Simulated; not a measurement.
# Si2H6O at 2 levels of theory: results, times and hardware

Si2H6O has 9 atoms, and is taken here as neutral and with spin multiplicity 1. A geometry optimisation at the BHLYP-D4/def2-SVP level (80 basis functions) needed 17 s, on 1 thread of an Arm Neoverse V1. Every run below took under a minute.

Neighbour distances at the start: Si–O 1.66 Å, Si–H 1.48 to 1.54 Å, H–H 0.72 Å. No bond of normal length joins Si2H4O and H2, which come within 2.45 Å. Geometry optimisation, computed with an electronic-structure code. Settings: def2-SVP (80 functions). BHLYP-D4 took 17 s on 1 thread of an Arm Neoverse V1. Result: energy −657.52107 hartree, dipole 0.89 D.

Neighbour distances at the start: Si–O 1.63 to 1.64 Å, Si–H 1.47 to 1.53 Å, H–H 0.70 Å. No bond of normal length joins Si2H4O and H2, which come within 2.48 Å. Geometry optimisation, computed with an electronic-structure code. Settings: def2-mTZVP (86 functions). HF took 10 s on 2 threads of an Arm Neoverse V2. Result: energy −656.24671 hartree, dipole 0.86 D.

The BHLYP-D4/def2-SVP run was launched with `dft run input.yaml --threads 1 --pin off --max-ram 2048MiB --backend cpu --events-out ev --progress --plain --runs-dir out`.

Times are wall-clock times, each measured once on a host shared with other jobs, which makes it rough. The times of the program are those of a development build of December 2026. Unless noted, its times include a search for a lower state from other starts. Results belong to these settings; their convergence is not shown here.
